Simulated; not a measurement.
# KBr at 2 levels of theory: results, times and hardware

The system is a periodic cell of composition KBr. A relaxation of cell and atoms at the r²SCAN+rVV10 level (8 atoms, 2×6×6 k mesh) took 61 s, on 2 threads of an AMD EPYC 7R13 (Zen 3). Every run below took under five minutes.

Starting cell: 8 atoms, edges of 13.099, 4.627 and 4.636 Å, angles of 90°, 35.12 Å³ per atom. Relaxation of cell and atoms, run with an electronic-structure code. Settings: plane waves to 500 eV with PAW; a 2×6×6 k mesh; no spin polarisation. r²SCAN+rVV10 took 61 s on 2 threads of an AMD EPYC 7R13 (Zen 3). Result: relaxed volume 35.02 Å³/atom, gap 5.05 eV.

Starting cell: 16 atoms, space group P1, edges of 13.099, 4.629 and 9.170 Å, angles of 89.9°, 89.8° and 89.7°, 34.75 Å³ per atom. Relaxation of cell and atoms, run with an electronic-structure code. Further output: fields on a grid. Settings: plane waves to 420 eV with PAW; a 2×4×2 k mesh; no spin polarisation. PBEsol took 33 s on one NVIDIA H100 GPU and 2 threads of an AMD EPYC 7R13 (Zen 3). Result: relaxed volume 35.14 Å³/atom, gap 4.34 eV.

The r²SCAN+rVV10 run was launched with `dft run input.yaml --threads 2 --pin off --max-ram 20275MiB --backend cpu --events-out ev --progress --plain --runs-dir out`.

Times are wall-clock times, each measured once on a host shared with other jobs, which makes it rough. Other jobs may have used the GPU too. The program was a development build of December 2026, and later builds may differ in speed. Gaps are read on the k mesh, which can miss the band edges. Results belong to these settings; their convergence is not shown here.
